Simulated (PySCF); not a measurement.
# What ωB97X and PBE0 cost for C5H5F3O

C5H5F3O (SMILES C=COC=C(F)C(F)F) has 14 atoms, and is taken here as neutral and with spin multiplicity 1. A TDDFT calculation at the PBE0/def2-SVPD level (232 basis functions) took 34 s in PySCF, on 1 thread of an Arm Neoverse V2. Every run below took under a minute.

Neighbour distances: C–F 1.35 to 1.36 Å, C–O 1.33 to 1.37 Å, C–C 1.32 to 1.50 Å, C–H 1.07 to 1.10 Å. TDDFT calculations with polarisability, run with PySCF 2.14.0 (with in-house routines). Settings: density fitting. Hardware for each run: 1 thread of an Arm Neoverse V2.

| Method | Basis | Lowest singlet excitation (eV) | HOMO–LUMO gap (eV) | Wall time | Notes |
| --- | --- | --- | --- | --- | --- |
| PBE0 | def2-SVPD (232 functions) | 5.83 | 6.38 | 34 s | 6 singlets and 2 triplets |
| ωB97X | MINI (50 functions) | 6.35 | 10.47 | 5.5 s | 6 singlets and 5 triplets |

No ratio is drawn from the two times, since the runs differ in settings.

Times are wall-clock times, each measured once on a shared host, where other jobs can slow it. Results belong to these settings; their convergence is not shown here.
